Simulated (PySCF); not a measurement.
Timings for AuH4O2Cl2: TPSS, B3LYP and more

AuH4O2Cl2 has 9 atoms, and is taken here with a charge of −1 and with spin multiplicity 1. A run at the B3LYP level (116 basis functions) finished in 7.5 s in PySCF, on 2 threads of an Arm Neoverse V1, building on an earlier run. Every run below took under a minute.

Neighbour distances: Au–Cl 2.31 Å, O–H 0.97 Å. No bond of normal length joins AuCl2, H2O and H2O, which come within 2.67 Å. Single points with forces, computed with PySCF 2.14.0. Settings: Au def2-SVP with ECP60, Cl def2-SVP, O def2-SVP, H def2-SVP (116 functions); density fitting; started from an earlier run. Each run used 2 threads of an Arm Neoverse V1.

Method     Energy (hartree)  HOMO–LUMO gap (eV)  Wall time
TPSS       −1208.78916       4.66                11 s
HF         −1205.59854       13.05               3.3 s
B3LYP      −1208.84625       6.23                7.5 s
CAM-B3LYP  −1208.69451       9.13                10 s

No ratio to TPSS is drawn for B3LYP or CAM-B3LYP, because of a start from an earlier run.

The B3LYP run was launched with:
    OMP_NUM_THREADS=2 python run.py

Times are wall-clock times, each measured once on a host shared with other jobs, which makes it rough. The results hold for the settings shown, and need not be converged.
